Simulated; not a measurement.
What PBE and CCSDTQ cost for GeAsH3

GeAsH3 has 5 atoms, and is taken here as neutral and with spin multiplicity 1. A run at the CCSDTQ/cc-pVDZ level (69 basis functions) finished in 32 s, on one NVIDIA H100 GPU and 2 threads of an AMD EPYC 7R13 (Zen 3).

Neighbour distances: Ge–As 2.22 Å, As–H 1.53 Å, Ge–H 1.54 Å. Single points, run with an electronic-structure code.

Method    Basis                    Energy (hartree)  Correlation energy (hartree)  Wall time  Hardware                                            Notes
PBE       cc-pVTZ (128 functions)  −4314.08559       –                             4.8 s      1 thread, AMD EPYC 7R13 (Zen 3)                     unrestricted
r²SCAN    cc-pVTZ (128 functions)  −4314.72086       –                             11 s       1 thread, AMD EPYC 7R13 (Zen 3)                     unrestricted
HF        cc-pVTZ (128 functions)  −4311.37229       –                             15 s       1 thread, AMD EPYC 7R13 (Zen 3)                     unrestricted
B3LYP     cc-pVTZ (128 functions)  −4314.83481       –                             7.0 s      1 thread, AMD EPYC 7R13 (Zen 3)                     unrestricted
PBE0      cc-pVTZ (128 functions)  −4314.20396       –                             7.5 s      1 thread, AMD EPYC 7R13 (Zen 3)                     unrestricted
ωB97M-V   cc-pVTZ (128 functions)  −4314.48568       –                             51 s       1 thread, AMD EPYC 7R13 (Zen 3)                     unrestricted
B2PLYP    cc-pVTZ (128 functions)  −4313.91108       –                             17 s       1 thread, AMD EPYC 7R13 (Zen 3)                     28 frozen orbitals; unrestricted
RPA@PBE   cc-pVTZ (128 functions)  −4311.80224       −0.47875                      6.5 s      1 thread, AMD EPYC 7R13 (Zen 3)                     28 frozen orbitals; unrestricted
CCSD(T)   cc-pVTZ (128 functions)  −4311.66689       −0.29460                      13 s       1 × NVIDIA H100 + 2 threads, AMD EPYC 7R13 (Zen 3)  28 frozen orbitals; unrestricted
CCSDT(Q)  cc-pVTZ (128 functions)  −4311.67019       −0.30075                      7.5 s      1 × NVIDIA H100 + 2 threads, AMD EPYC 7R13 (Zen 3)  28 frozen orbitals
CCSDTQ    cc-pVDZ (69 functions)   −4311.47176       −0.24915                      32 s       1 × NVIDIA H100 + 2 threads, AMD EPYC 7R13 (Zen 3)  28 frozen orbitals

No ratio to PBE/cc-pVTZ is drawn for the higher levels, because of different hardware or settings or searches for a lower state. ⟨S²⟩ of the unrestricted determinant reaches 0.37, against 0.00 for a pure spin state. The T1 diagnostic reaches 0.064, so coupled cluster is less dependable here than usual.

Another geometry was used too. Neighbour distances: Ge–As 2.42 Å, As–H 1.53 Å, Ge–H 1.55 Å. Single points, computed with an electronic-structure code. Settings: cc-pVDZ (69 functions); unrestricted. Each run used 1 thread of an Arm Neoverse V2.

Method  Energy (hartree)  Correlation energy (hartree)  Wall time  Notes
PBE     −4313.89973       –                             19 s
MP2     −4311.37488       −0.23360                      1.5 s      18 frozen orbitals; no search from other starts

No ratio is drawn from the two times, since the runs differ in settings. ⟨S²⟩ of the unrestricted determinant reaches 1.01, against 0.00 for a pure spin state.

The CCSDTQ/cc-pVDZ run was launched with:
    dft run in.yaml --threads 2 --pin off --events-out ev --progress --plain --max-ram 24576MiB --backend cuda --devices 0, --max-vram 18GiB

Times are wall-clock times, each measured once on a shared host, where other jobs can slow it. Other jobs may have used the GPU too. The program was a development build of December 2026, and later builds may differ in speed. Unless noted, its times include a search for a lower state from other starts. The results hold for the settings shown, and need not be converged.
